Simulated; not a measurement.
# CaSn2O5 at 2 levels of theory: results, times and hardware

The system is a crystal of composition CaSn2O5. A run at the r²SCAN level (16 atoms, 8×4×6 k mesh) needed 2.7 min, on 1 thread of an Intel Xeon at 2.7 GHz. Every run below took under ten minutes.

Cell: 16 atoms, space group Pmmn, edges of 3.710, 11.994 and 5.257 Å, angles of 90°, 14.62 Å³ per atom. Single points with forces and stress, computed with an electronic-structure code. Settings: an 8×4×6 k mesh; no spin polarisation. Each one ran with 1 thread of an Intel Xeon at 2.7 GHz.

| Method | Basis | Gap (eV) | Pressure (GPa) | Largest force (eV/Å) | Wall time | Notes |
| --- | --- | --- | --- | --- | --- | --- |
| PBE | PAW, 420 eV | 0.84 | 0.0 | 0.004 | 6.6 min | also bands on a path, DOS and populations |
| r²SCAN | PAW, 500 eV | 1.34 | −5.2 | 0.374 | 2.7 min |  |

No cost ratio is given, since the runs differ in settings.

The r²SCAN run was launched with `dft run input.yaml --threads 1 --pin off --max-ram 2560MiB --backend cpu --events-out ev --progress --plain --runs-dir out`.

Each time is the wall time of a single run on a shared host, where other jobs can slow it. The program was a development build of December 2026, and later builds may differ in speed. Gaps are read on the k mesh, which can miss the band edges. Results belong to these settings; their convergence is not shown here.
